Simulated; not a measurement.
# AlSiH3O4F2 at 11 levels of theory: results, times and hardware

AlSiH3O4F2 has 11 atoms, and is taken here as neutral and with spin multiplicity 1. A run at the CCSD(T)/def2-SVP level (135 basis functions) took 7.0 s, on 4 threads of an Intel Xeon 6975P-C (Granite Rapids). Every run below took under ten seconds.

Neighbour distances include: Al–Si 2.57 Å, Si–O 1.60 to 1.72 Å, Al–F 1.65 Å, Al–O 1.76 to 1.94 Å. Single points, computed with an electronic-structure code. Each one ran with 4 threads of an Intel Xeon 6975P-C (Granite Rapids).

| Method | Basis | Energy (hartree) | Correlation energy (hartree) | HOMO–LUMO gap (eV) | Dipole (D) | Wall time | Notes |
| --- | --- | --- | --- | --- | --- | --- | --- |
| LDA | def2-TZVPP (312 functions) | −1029.42311 | – | 6.50 | – | 1.2 s |  |
| BLYP-D4 | def2-TZVPP (312 functions) | −1034.98567 | – | 6.32 | – | 2.0 s |  |
| B97M-V | def2-TZVPP (312 functions) | −1034.72837 | – | 7.17 | – | 6.0 s |  |
| r²SCAN-D4 | def2-TZVPP (312 functions) | −1034.75909 | – | 7.49 | 5.04 | 3.7 s | also forces |
| HSE06-D4 | def2-TZVPP (312 functions) | −1034.25117 | – | 8.31 | – | 3.4 s |  |
| PBE0-D4 | def2-TZVPP (312 functions) | −1034.28500 | – | 9.09 | – | 3.1 s |  |
| r²SCAN0-D4 | def2-TZVPP (312 functions) | −1034.67994 | – | 9.78 | – | 4.4 s |  |
| PBE-QIDH | def2-TZVPP (312 functions) | −1034.05888 | – | – | – | 6.0 s | 16 frozen orbitals |
| MP2 | def2-TZVPP (312 functions) | −1033.29545 | −1.63358 | – | – | 4.1 s | 16 frozen orbitals |
| RPA@PBE | def2-TZVPP (312 functions) | −1034.01117 | −2.44915 | – | – | 5.5 s | 16 frozen orbitals |
| CCSD(T) | def2-SVP (135 functions) | −1032.10719 | −1.30003 | – | – | 7.0 s | 16 frozen orbitals |

On like hardware and at like settings, PBE-QIDH/def2-TZVPP took about 5.0 times as long as LDA/def2-TZVPP, MP2/def2-TZVPP about 3.4 times and RPA@PBE/def2-TZVPP about 4.6 times. No ratio to LDA/def2-TZVPP is drawn for r²SCAN-D4/def2-TZVPP or CCSD(T)/def2-SVP, since the runs differ in settings.

The CCSD(T)/def2-SVP run was launched with `dft run in.yaml --threads 4 --pin off --events-out ev --progress --plain --max-ram 11315MiB`.

Times are wall-clock times, each measured once on a host shared with other jobs, which makes it rough. The times of the program are those of a development build of December 2026. Unless noted, its times include a search for a lower state from other starts. The results hold for the settings shown, and need not be converged.
